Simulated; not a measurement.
# C7H6FS at 2 levels of theory: results, times and hardware

C7H6FS (SMILES C=C(F)c1cc[s+]cc1) has 15 atoms, and is taken here with a charge of +1 and with spin multiplicity 3, which need not be its ground state. A run at the PBE0/def2-SVPD level (238 basis functions) finished in 17 s, on 4 threads of an Arm Neoverse V1.

Neighbour distances: C–S 1.70 Å, C–F 1.34 Å, C–C 1.34 to 1.46 Å, C–H 1.09 Å. Single point, run with an electronic-structure code. Settings: def2-SVPD (238 functions); unrestricted. PBE0 took 17 s on 4 threads of an Arm Neoverse V1. Result: energy −767.08037 hartree.

Another geometry was used too. Neighbour distances: C–S 1.70 Å, C–F 1.34 Å, C–C 1.34 to 1.45 Å, C–H 1.07 to 1.08 Å. Single point, computed with an electronic-structure code. Settings: def2-SVP (160 functions); unrestricted; no search from other starts. r²SCAN-D4 took 6.3 s on 4 threads of an Arm Neoverse V1. Result: energy −767.39167 hartree.

The PBE0/def2-SVPD run was launched with `dft run input.yaml --threads 4 --pin off --max-ram 7830MiB --events-out events.jsonl --progress --plain --runs-dir runs`.

Each time is the wall time of a single run on a shared host, where other jobs can slow it. The times of the program are those of a development build of December 2026. Unless noted, its times include a search for a lower state from other starts. The results hold for the settings shown, and need not be converged.
